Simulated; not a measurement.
# How long does CCSD take for C13H11Fe?

C13H11Fe has 25 atoms, and is taken here with a charge of +1 and with spin multiplicity 1. A run at the CCSD/cc-pVDZ level (280 basis functions) needed 18 s, on one NVIDIA H100 GPU and 2 threads of an AMD EPYC 7R13 (Zen 3).

Neighbour distances: Fe–C 2.05 to 2.09 Å, C–C 1.22 to 1.43 Å, C–H 1.08 to 1.09 Å. Single points, computed with an electronic-structure code. Settings: no search from other starts. Each run used one NVIDIA H100 GPU and 2 threads of an AMD EPYC 7R13 (Zen 3).

| Method | Basis | Energy (hartree) | Correlation energy (hartree) | HOMO–LUMO gap (eV) | Wall time | Notes |
| --- | --- | --- | --- | --- | --- | --- |
| PBE-D4 | def2-TZVP (514 functions) | −1764.84462 | – | 2.94 | 12 s | density fitting; started from an earlier run |
| r²SCAN-D4 | def2-TZVP (514 functions) | −1765.38302 | – | 3.39 | 9.5 s | density fitting; started from an earlier run; also forces |
| HF | 6-31G (166 functions) | −1760.31684 | – | 11.54 | 7.5 s |  |
| B3LYP-D4 | 6-31G (166 functions) | −1765.25118 | – | 5.26 | 10 s |  |
| PBE0-D4 | def2-TZVP (514 functions) | −1764.84257 | – | 5.75 | 13 s | density fitting; started from an earlier run; also forces |
| ωB97M-V | def2-SVP (268 functions) | −1764.67205 | – | – | 15 s | density fitting; also forces |
| B2PLYP | def2-TZVP (514 functions) | −1765.03509 | – | – | 14 s | 18 frozen orbitals; density fitting; started from an earlier run |
| MP2 | def2-TZVP (514 functions) | −1763.58084 | −2.72795 | – | 13 s | 18 frozen orbitals; started from an earlier run |
| RPA@PBE | def2-TZVP (514 functions) | −1764.75155 | −4.14239 | – | 17 s | 18 frozen orbitals; started from an earlier run |
| CCSD | cc-pVDZ (280 functions) | −1763.10693 | −2.35864 | – | 18 s | 18 frozen orbitals |

No ratio to PBE-D4/def2-TZVP is drawn for the higher levels, because of different settings or a start from an earlier run. The T1 diagnostic reaches 0.048, so coupled cluster is less dependable here than usual.

The CCSD/cc-pVDZ run was launched with `dft run in.yaml --threads 2 --pin off --events-out ev --progress --plain --max-ram 32768MiB --backend cuda --devices 0, --max-vram 18GiB`.

Each time is the wall time of a single run on a shared host, where other jobs can slow it. Other jobs may have used the GPU too. The times of the program are those of a development build of December 2026. Results belong to these settings; their convergence is not shown here.
